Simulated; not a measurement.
# The cost of calculations on H3O

H3O has 4 atoms, and is taken here as neutral and with spin multiplicity 4, which need not be its ground state. A run at the CCSDT(Q)/aug-cc-pVTZ level (115 basis functions) needed 28 s, on one NVIDIA H100 GPU and 2 threads of an AMD EPYC 7R13 (Zen 3). Every run below took under a minute.

Neighbour distances: O–H 0.99 to 1.05 Å. Single points, computed with an electronic-structure code.

| Method | Basis | Energy (hartree) | Correlation energy (hartree) | Wall time | Hardware | Notes |
| --- | --- | --- | --- | --- | --- | --- |
| PBE | aug-cc-pVTZ (115 functions) | −76.47264 | – | 2.5 s | 1 × NVIDIA H100 + 2 threads, AMD EPYC 7R13 (Zen 3) | unrestricted |
| revPBE | aug-cc-pVTZ (115 functions) | −76.53538 | – | 1.8 s | 1 × NVIDIA H100 + 2 threads, AMD EPYC 7R13 (Zen 3) | unrestricted |
| r²SCAN | aug-cc-pVTZ (115 functions) | −76.52005 | – | 3.9 s | 1 × NVIDIA H100 + 2 threads, AMD EPYC 7R13 (Zen 3) | unrestricted |
| HF | aug-cc-pVTZ (115 functions) | −76.16609 | – | 1.9 s | 1 thread, AMD EPYC 7R13 (Zen 3) | unrestricted |
| B3LYP | aug-cc-pVTZ (115 functions) | −76.55691 | – | 2.4 s | 1 × NVIDIA H100 + 2 threads, AMD EPYC 7R13 (Zen 3) | unrestricted |
| PBE0 | aug-cc-pVTZ (115 functions) | −76.47215 | – | 2.2 s | 1 × NVIDIA H100 + 2 threads, AMD EPYC 7R13 (Zen 3) | unrestricted |
| ωB97M-V | aug-cc-pVTZ (115 functions) | −76.50891 | – | 2.7 s | 1 × NVIDIA H100 + 2 threads, AMD EPYC 7R13 (Zen 3) | unrestricted |
| B2PLYP | aug-cc-pVTZ (115 functions) | −76.49297 | – | 2.2 s | 1 × NVIDIA H100 + 2 threads, AMD EPYC 7R13 (Zen 3) | 1 frozen orbital; unrestricted |
| RPA@PBE | aug-cc-pVTZ (115 functions) | −76.57361 | −0.42442 | 2.4 s | 1 × NVIDIA H100 + 2 threads, AMD EPYC 7R13 (Zen 3) | 1 frozen orbital; unrestricted |
| SC-NEVPT2(9,8) | 6-31G (15 functions) | −76.15774 | – | 5.0 s | 1 thread, Arm Neoverse V1 | frozen core; restricted open-shell |
| CCSD(T) | aug-cc-pVTZ (115 functions) | −76.41717 | −0.25107 | 10 s | 1 × NVIDIA H100 + 2 threads, AMD EPYC 7R13 (Zen 3) | 1 frozen orbital; unrestricted |
| CCSDT | 6-31G* (21 functions) | −76.24599 | −0.17653 | 1.8 s | 1 thread, Arm Neoverse V1 | 1 frozen orbital; restricted open-shell |
| CCSDT(Q) | aug-cc-pVTZ (115 functions) | −76.41800 | −0.25191 | 28 s | 1 × NVIDIA H100 + 2 threads, AMD EPYC 7R13 (Zen 3) | 1 frozen orbital; unrestricted |

No ratio to PBE/aug-cc-pVTZ is drawn for the higher levels, because of different hardware or settings or searches for a lower state. CCSDT(Q)/aug-cc-pVTZ lies 0.83 millihartree below CCSD(T)/aug-cc-pVTZ. A busy host probably lengthened the run of r²SCAN/aug-cc-pVTZ.

The CCSDT(Q)/aug-cc-pVTZ run was launched with `dft run in.yaml --threads 2 --pin off --events-out ev --progress --plain --max-ram 16896MiB --backend cuda --devices 0, --max-vram 18GiB`.

Each time is the wall time of a single run on a host shared with other jobs, which makes it rough. Other jobs may have used the GPU too. The times of the program are those of a development build of December 2026. Unless noted, its times include a search for a lower state from other starts. The results hold for the settings shown, and need not be converged.
